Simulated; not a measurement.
# Li7: results and run times by method

Li7 has 7 atoms, and is taken here with a charge of −1 and with spin multiplicity 1. A run at the CCSD(T)/def2-TZVPPD level (154 basis functions) needed 18 s, on 4 threads of an Arm Neoverse V2, building on an earlier run.

Neighbour distances: Li–Li 2.91 to 3.10 Å. Single points, run with an electronic-structure code. Settings: no search from other starts; started from an earlier run. Each run used 4 threads of an Arm Neoverse V2.
- LDA (def2-TZVPD, 119 functions): 0.60 s; energy −51.70020 hartree, HOMO–LUMO gap 0.60 eV
- PBE (def2-TZVPD, 119 functions; also forces): 1.1 s; energy −52.49821 hartree, HOMO–LUMO gap 0.63 eV
- r²SCAN (def2-TZVPD, 119 functions): 2.4 s; energy −52.60891 hartree, HOMO–LUMO gap 0.73 eV
- LC-ωPBE (def2-TZVPD, 119 functions): 1.4 s; energy −52.53312 hartree, HOMO–LUMO gap 3.86 eV
- PBE0 (def2-TZVPD, 119 functions): 1.4 s; energy −52.52230 hartree, HOMO–LUMO gap 1.45 eV
- CCSD(T) (def2-TZVPPD, 154 functions; no frozen orbitals): 18 s; energy −52.53939 hartree, correlation energy −0.42625 hartree

No ratio to PBE/def2-TZVPD is drawn for the higher levels, since the runs differ in settings. The highest filled level lies above zero in at least one run, where the extra charge is then held only by the finite basis.

The CCSD(T)/def2-TZVPPD run was launched with `dft run in.yaml --threads 4 --pin off --events-out ev --progress --plain --max-ram 3916MiB`.

Each time is the wall time of a single run on a shared host, where other jobs can slow it. The program was a development build of December 2026, and later builds may differ in speed. Results belong to these settings; their convergence is not shown here.
